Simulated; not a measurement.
C5H8O3: results and run times by method

C5H8O3 (SMILES CCOC1OCC1=O) has 16 atoms, and is taken here as neutral and with spin multiplicity 3, which need not be its ground state. A run at the PBE0/def2-SVPD level (233 basis functions) finished in 21 s, on 2 threads of an Arm Neoverse V1.

Neighbour distances: C–O 1.20 to 1.44 Å, C–C 1.51 to 1.55 Å, C–H 1.10 to 1.11 Å. Single point, run with an electronic-structure code. Settings: def2-SVPD (233 functions); unrestricted. PBE0 took 21 s on 2 threads of an Arm Neoverse V1. Result: energy −420.08513 hartree.

Another geometry was used too. Neighbour distances: C–O 1.19 to 1.43 Å, C–C 1.51 to 1.54 Å, C–H 1.09 to 1.11 Å. Single point, run with an electronic-structure code. Settings: def2-SVP (152 functions); unrestricted; no search from other starts. r²SCAN-D4 took 9.6 s on 2 threads of an Arm Neoverse V1. Result: energy −420.29866 hartree.

The PBE0/def2-SVPD run was launched with:
    dft run input.yaml --threads 2 --pin off --max-ram 5220MiB --events-out events.jsonl --progress --plain --runs-dir runs

Each time is the wall time of a single run on a shared host, where other jobs can slow it. The times of the program are those of a development build of December 2026. Unless noted, its times include a search for a lower state from other starts. Results belong to these settings; their convergence is not shown here.
